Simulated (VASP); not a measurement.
# W7CoSe16: results and run times by method

The system is a supercell of composition W7CoSe16. A run at the HSE06 level (24 atoms, 2×2×1 k mesh) finished in 81 min in VASP, with 4 MPI ranks on an Intel Xeon 6975P-C (Granite Rapids).

Cell: 24 atoms, edges of 6.580, 6.580 and 12.970 Å, angles of 90°, 90° and 120°, 20.26 Å³ per atom. Single points with forces, stress and populations, computed with VASP 6.6.1. Settings: plane waves to 350 eV with PAW (Co, Se, W_sv); spin-polarised; symmetry off; total moment held. Each run used 4 MPI ranks on an Intel Xeon 6975P-C (Granite Rapids).
- PBEsol (3×3×1 mesh): 2.8 min; pressure −0.3 GPa, largest force 0.304 eV/Å, net moment 5.00 μB
- HSE06 (2×2×1 mesh; PRECFOCK = Fast): 81 min; pressure 0.3 GPa, largest force 0.428 eV/Å, net moment 5.00 μB

No cost ratio is given, since the runs differ in settings. The time of HSE06 includes a first step with PBE, which took 2.0 min.

Each step of the HSE06 run was launched with `mpirun -np 4 vasp_std > vasp.out`.

Times are wall-clock times, each measured once on a host shared with other jobs, which makes it rough. The results hold for the settings shown, and need not be converged.
